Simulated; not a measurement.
# What PBE and PBE0 cost for Si3Te6

Si3Te6 has 9 atoms, and is taken here as neutral and with spin multiplicity 3, which need not be its ground state. A run at the PBE0-D4/def2-SVP level (210 basis functions) took 50 s, on 4 threads of an Arm Neoverse V2. Every run below took under five minutes.

Neighbour distances: Te–Te 2.97 to 3.20 Å, Si–Te 2.33 to 2.79 Å. Single points, run with an electronic-structure code. Settings: def2-SVP (210 functions); unrestricted; no search from other starts; core potential. Hardware for each run: 4 threads of an Arm Neoverse V2.
- PBE-D4 (started from an earlier run): 19 s; energy −2476.07676 hartree
- r²SCAN-D4 (started from an earlier run): 1.7 min; energy −2477.06091 hartree
- PBE0-D4: 50 s; energy −2476.22959 hartree

No ratio to PBE-D4 is drawn for r²SCAN-D4 or PBE0-D4, because of different settings or a start from an earlier run.

The PBE0-D4 run was launched with `dft run in.yaml --threads 4 --pin off --events-out ev --progress --plain --max-ram 6963MiB`.

Times are wall-clock times, each measured once on a shared host, where other jobs can slow it. The times of the program are those of a development build of December 2026. Results belong to these settings; their convergence is not shown here.
